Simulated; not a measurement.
# Timings for B2H4Te: PBE, CCSD(T) and more

B2H4Te has 7 atoms, and is taken here as neutral and with spin multiplicity 1. A run at the CCSD(T)/def2-TZVPP level (168 basis functions) needed 49 s, on 2 threads of an Arm Neoverse V1. Every run below took under a minute.

Neighbour distances: B–Te 2.21 to 2.48 Å, B–B 1.50 Å, Te–H 1.69 Å, B–H 1.18 Å. Single points, run with an electronic-structure code. Settings: def2-TZVPP (168 functions); core potential. Each run used 2 threads of an Arm Neoverse V1.
- PBE-D4: 1.9 s; energy −319.92929 hartree
- r²SCAN-D4: 3.7 s; energy −320.08882 hartree
- B3LYP-D4: 2.2 s; energy −320.12906 hartree
- PBE0-D4: 2.1 s; energy −319.95766 hartree, HOMO–LUMO gap 4.00 eV
- ωB97M-V: 8.0 s; energy −319.94689 hartree
- CCSD(T) (6 frozen orbitals): 49 s; energy −319.29390 hartree, correlation energy −0.72454 hartree

At the same numerical settings on the same kind of machine, r²SCAN-D4 took about 2.0 times as long as PBE-D4, ωB97M-V about 4.3 times and CCSD(T) about 26 times.

The CCSD(T) run was launched with `dft run in.yaml --threads 2 --pin off --events-out ev --progress --plain --max-ram 4352MiB`.

Times are wall-clock times, each measured once on a shared host, where other jobs can slow it. The program was a development build of December 2026, and later builds may differ in speed. Unless noted, its times include a search for a lower state from other starts. Results belong to these settings; their convergence is not shown here.
